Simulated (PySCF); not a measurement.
# The cost of calculations on DyF2

DyF2 has 3 atoms, and is taken here as neutral and with spin multiplicity 1. A run at the CAM-B3LYP level (59 basis functions) took 1.8 s in PySCF, on 2 threads of an Arm Neoverse V1, building on an earlier run. Every run below took under ten seconds.

Neighbour distances: Dy–F 2.10 Å. Single points with forces, run with PySCF 2.14.0. Settings: Dy lcecp-0-SVP with ECP56, F def2-SVP (59 functions); density fitting; 10 f electrons in the core, outside the multiplicity; started from an earlier run. Hardware for each run: 2 threads of an Arm Neoverse V1.

| Method | Energy (hartree) | HOMO–LUMO gap (eV) | Dipole (D) | Wall time |
| --- | --- | --- | --- | --- |
| BP86 | −230.64329 | 4.13 | 5.70 | 1.5 s |
| CAM-B3LYP | −230.51118 | 8.26 | 6.13 | 1.8 s |

No ratio is drawn from the two times, because of a start from an earlier run.

The CAM-B3LYP run was launched with `OMP_NUM_THREADS=2 python run.py`.

Each time is the wall time of a single run on a host shared with other jobs, which makes it rough. Results belong to these settings; their convergence is not shown here.
